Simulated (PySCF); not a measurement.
# Timings for C6H14NO: ωB97X and PBE0

C6H14NO (SMILES CCC(C)([O-])N(C)C) has 22 atoms, and is taken here with a charge of −1 and with spin multiplicity 1. An NMR calculation at the PBE0/pcSseg-1 level (206 basis functions) needed 31 s in PySCF, on 1 thread of an Arm Neoverse V1. Every run below took under a minute.

Neighbour distances: C–O 1.31 Å, C–N 1.43 to 1.55 Å, C–C 1.52 to 1.56 Å, C–H 1.10 to 1.12 Å. NMR calculation, computed with PySCF 2.14.0 (with in-house routines). Settings: pcSseg-1 (206 functions); density fitting. PBE0 took 31 s on 1 thread of an Arm Neoverse V1. Result: mean C shielding 144.2 ppm, mean H shielding 29.79 ppm, HOMO–LUMO gap 5.29 eV.

The geometry is the same as above. Single point, run with PySCF 2.14.0 (with in-house routines). Settings: ma-def2-SVP (214 functions); density fitting; continuum solvent, dichloromethane. ωB97X-D3(BJ) took 20 s on 1 thread of an Arm Neoverse V1. Result: energy −367.04360 hartree, HOMO–LUMO gap 9.01 eV.

Each time is the wall time of a single run on a shared host, where other jobs can slow it. Results belong to these settings; their convergence is not shown here.
